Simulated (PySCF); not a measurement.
# C3H5O: results and run times by method

C3H5O (SMILES [O]C1CC1) has 9 atoms, and is taken here as neutral and with spin multiplicity 2. A run at the PBE0-D3(BJ)/def2-TZVP level (154 basis functions) needed 8.0 s in PySCF, on 1 thread of an Arm Neoverse V1. Every run below took under a minute.

Neighbour distances: C–O 1.28 Å, C–C 1.46 to 1.57 Å, C–H 1.09 to 1.11 Å. Single points, computed with PySCF 2.14.0 (with in-house routines). Settings: def2-TZVP (154 functions); unrestricted; density fitting. Each run used 1 thread of an Arm Neoverse V1.

| Method | Energy (hartree) | Dipole (D) | Wall time |
| --- | --- | --- | --- |
| TPSS-D3(BJ) | −192.57685 | 2.94 | 27 s |
| B97-2 | −192.46819 | 2.95 | 8.3 s |
| PBE0-D3(BJ) | −192.31682 | 2.92 | 8.0 s |

No ratio to TPSS-D3(BJ) is drawn for B97-2 or PBE0-D3(BJ), since the runs differ in settings.

Times are wall-clock times, each measured once on a host shared with other jobs, which makes it rough. Results belong to these settings; their convergence is not shown here.
